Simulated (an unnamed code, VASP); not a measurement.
# What r²SCAN cost for Fe7

The system is a slab of composition Fe7. A relaxation of the atoms at the r²SCAN level (7 atoms, 15×15×1 k mesh) needed 26 min in the unnamed code, on 2 threads of an Intel Xeon at 2.5 GHz (Skylake/Cascade Lake), building on an earlier run.

Starting cell: 7 atoms, edges of 2.482, 2.482 and 27.162 Å, angles of 90°, 90° and 109.5°. Relaxation of the atoms, computed with the unnamed code. Further output: populations and fields on a grid. Settings: plane waves to 500 eV with PAW; a 15×15×1 k mesh; spin-polarised; started from an earlier run. r²SCAN took 26 min on 2 threads of an Intel Xeon at 2.5 GHz (Skylake/Cascade Lake). Result: no gap, net moment 19.05 μB.

Another structure of this composition, at the start: 7 atoms, edges of 4.004, 4.004 and 19.904 Å, angles of 90°, 90° and 120°. Relaxation of the atoms, computed with VASP 6.6.1. Further output: populations. Settings: plane waves to 520 eV with PAW (Fe); a 9×9×1 k mesh; spin-polarised; PBE. Result: no gap, net moment 18.46 μB.

The r²SCAN run was launched with `dft run input.yaml --threads 2 --pin off --max-ram 5120MiB --backend cpu --events-out ev --progress --plain --runs-dir out`.

Times are wall-clock times, each measured once on a host shared with other jobs, which makes it rough. The times of the unnamed code are those of a development build of December 2026. With spin, its times can include a search for a lower state. Some runs may not have reached the lowest state. Results belong to these settings; their convergence is not shown here.
